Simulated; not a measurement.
# C3H6AlLi at 2 levels of theory: results, times and hardware

C3H6AlLi has 11 atoms, and is taken here as neutral and with spin multiplicity 1. A run at the r²SCAN-D4/def2-SVP level (99 basis functions) needed 5.4 s, on 2 threads of an AMD EPYC (Zen 3).

Neighbour distances include: Al–C 1.94 to 2.07 Å, Li–Al 2.59 Å, C–C 1.49 to 1.61 Å, Li–C 2.07 to 2.45 Å. Single points, computed with an electronic-structure code. Hardware for each run: 2 threads of an AMD EPYC (Zen 3).

| Method | Basis | Energy (hartree) | Wall time | Notes |
| --- | --- | --- | --- | --- |
| r²SCAN-D4 | def2-SVP (99 functions) | −367.55870 | 5.4 s | no search from other starts |
| HF | STO-3G (35 functions) | −361.98423 | 0.71 s |  |

No ratio is drawn from the two times, since the runs differ in settings.

The r²SCAN-D4/def2-SVP run was launched with `dft run input.yaml --threads 2 --pin off --max-ram 4350MiB --events-out events.jsonl --progress --plain --runs-dir runs`.

Times are wall-clock times, each measured once on a host shared with other jobs, which makes it rough. The times of the program are those of a development build of December 2026. Unless noted, its times include a search for a lower state from other starts. Results belong to these settings; their convergence is not shown here.
